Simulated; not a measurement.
# Timings for CH5BOSn: BLYP, CCSD(T) and more

CH5BOSn has 9 atoms, and is taken here as neutral and with spin multiplicity 1. A run at the CCSD(T)/def2-TZVPP level (213 basis functions) finished in 2.8 min, on 2 threads of an Arm Neoverse V2. Every run below took under five minutes.

Neighbour distances include: Sn–O 2.03 Å, Sn–C 2.62 Å, B–Sn 2.25 Å, C–O 1.42 Å. Single points, computed with an electronic-structure code. Settings: core potential. Each run used 2 threads of an Arm Neoverse V2.

| Method | Basis | Energy (hartree) | Correlation energy (hartree) | HOMO–LUMO gap (eV) | Dipole (D) | Wall time | Notes |
| --- | --- | --- | --- | --- | --- | --- | --- |
| BLYP-D4 | def2-TZVPP (213 functions) | −355.38493 | – | 2.55 | – | 3.0 s |  |
| revPBE-D4 | def2-TZVPP (213 functions) | −355.49677 | – | 2.56 | – | 2.7 s |  |
| B97M-V | def2-TZVPP (213 functions) | −355.46900 | – | 3.21 | – | 14 s |  |
| r²SCAN-D4 | def2-TZVPP (213 functions) | −355.47653 | – | 3.10 | 2.12 | 7.0 s | also forces |
| HSE06-D4 | def2-TZVPP (213 functions) | −355.30812 | – | 4.20 | – | 3.9 s |  |
| PBE0-D4 | def2-TZVPP (213 functions) | −355.31800 | – | 4.99 | – | 3.7 s |  |
| r²SCANh-D4 | def2-TZVPP (213 functions) | −355.45750 | – | 4.01 | – | 7.0 s |  |
| B2PLYP | def2-TZVPP (213 functions) | −355.14884 | – | – | – | 7.0 s | 7 frozen orbitals |
| MP2 | def2-QZVPP (403 functions) | −354.74737 | −1.07827 | – | – | 23 s | 7 frozen orbitals |
| RPA@PBE | def2-TZVPP (213 functions) | −354.90644 | −1.30524 | – | – | 8.0 s | 7 frozen orbitals |
| CCSD(T) | def2-TZVPP (213 functions) | −354.54481 | −0.88453 | – | – | 2.8 min | 7 frozen orbitals |

At the same numerical settings on the same kind of machine, B2PLYP/def2-TZVPP took about 2.4 times as long as BLYP-D4/def2-TZVPP, RPA@PBE/def2-TZVPP about 2.7 times and CCSD(T)/def2-TZVPP about 57 times. No ratio to BLYP-D4/def2-TZVPP is drawn for r²SCAN-D4/def2-TZVPP or MP2/def2-QZVPP, since the runs differ in settings.

The CCSD(T)/def2-TZVPP run was launched with `dft run in.yaml --threads 2 --pin off --events-out ev --progress --plain --max-ram 4352MiB`.

Times are wall-clock times, each measured once on a shared host, where other jobs can slow it. The program was a development build of December 2026, and later builds may differ in speed. Unless noted, its times include a search for a lower state from other starts. The results hold for the settings shown, and need not be converged.
